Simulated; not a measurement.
How long does CCSD(T) take for SiHCl2?

SiHCl2 has 4 atoms, and is taken here with a charge of −1 and with spin multiplicity 1. A run at the CCSD(T)/def2-TZVPPD level (167 basis functions) took 40 s, on 2 threads of an Arm Neoverse V1. Every run below took under a minute.

Neighbour distances: Si–Cl 2.06 to 2.16 Å. No bond of normal length joins SiCl2 and H, which come within 2.40 Å. Single points, computed with an electronic-structure code. Settings: def2-TZVPPD (167 functions). Each one ran with 2 threads of an Arm Neoverse V1.

Method     Energy (hartree)  Correlation energy (hartree)  HOMO–LUMO gap (eV)  Wall time  Notes
PBE-D4     −1210.03534       –                             –                   2.9 s
r²SCAN-D4  −1210.45734       –                             –                   3.7 s
B3LYP-D4   −1210.60445       –                             –                   3.4 s
PBE0-D4    −1210.11688       –                             1.66                2.6 s
ωB97M-V    −1210.46610       –                             –                   9.0 s
CCSD(T)    −1209.12153       −0.61233                      –                   40 s       15 frozen orbitals

On like hardware and at like settings, r²SCAN-D4 took about 1.3 times as long as PBE-D4, ωB97M-V about 3.2 times and CCSD(T) about 14 times. The T1 diagnostic reaches 0.093, so coupled cluster is less dependable here than usual.

The CCSD(T) run was launched with:
    dft run in.yaml --threads 2 --pin off --events-out ev --progress --plain --max-ram 4352MiB

Times are wall-clock times, each measured once on a shared host, where other jobs can slow it. The times of the program are those of a development build of December 2026. Unless noted, its times include a search for a lower state from other starts. The results hold for the settings shown, and need not be converged.
